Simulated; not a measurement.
# Ge6: results and run times by method

Ge6 has 6 atoms, and is taken here as neutral and with spin multiplicity 3, which need not be its ground state. A run at the PBE-QIDH/def2-SVP level (192 basis functions) needed 24 s, on 4 threads of an Arm Neoverse V2, building on an earlier run.

Neighbour distances: Ge–Ge 2.52 to 2.80 Å. Single points, run with an electronic-structure code. Settings: def2-SVP (192 functions); unrestricted; no search from other starts. Each run used 4 threads of an Arm Neoverse V2.
- PBE-D4 (started from an earlier run): 7.0 s; energy −12458.70903 hartree
- PBE0-D4: 18 s; energy −12458.99583 hartree
- PBE-QIDH (54 frozen orbitals; started from an earlier run): 24 s; energy −12456.94140 hartree

No ratio to PBE-D4 is drawn for PBE0-D4 or PBE-QIDH, because of different settings or a start from an earlier run.

The PBE-QIDH run was launched with `dft run in.yaml --threads 4 --pin off --events-out ev --progress --plain --max-ram 4787MiB`.

Times are wall-clock times, each measured once on a shared host, where other jobs can slow it. The program was a development build of December 2026, and later builds may differ in speed. The results hold for the settings shown, and need not be converged.
